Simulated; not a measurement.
Zr3P2S3 at 2 levels of theory: results, times and hardware

The system is a crystal of composition Zr3P2S3. A run at the r²SCAN level (16 atoms, 8×8×4 k mesh) took 1.9 min, on 1 thread of an Intel Xeon 6975P-C (Granite Rapids). Every run below took under ten minutes.

Cell: 16 atoms, space group Cmcm, edges of 6.636, 6.636 and 11.490 Å, angles of 90°, 90° and 134.2°, 22.66 Å³ per atom. Single points with forces and stress, computed with an electronic-structure code. Settings: an 8×8×4 k mesh; no spin polarisation. Hardware for each run: 1 thread of an Intel Xeon 6975P-C (Granite Rapids).

Method  Basis        Gap (eV)  Pressure (GPa)  Largest force (eV/Å)  Wall time  Notes
PBE     PAW, 420 eV  none      0.0             0.005                 5.1 min    also bands on a path, DOS, populations and fields on a grid
r²SCAN  PAW, 500 eV  none      −0.4            0.292                 1.9 min

No ratio is drawn from the two times, since the runs differ in settings.

The r²SCAN run was launched with:
    dft run input.yaml --threads 1 --pin off --max-ram 2560MiB --backend cpu --events-out ev --progress --plain --runs-dir out

Each time is the wall time of a single run on a host shared with other jobs, which makes it rough. The times of the program are those of a development build of December 2026. The results hold for the settings shown, and need not be converged.
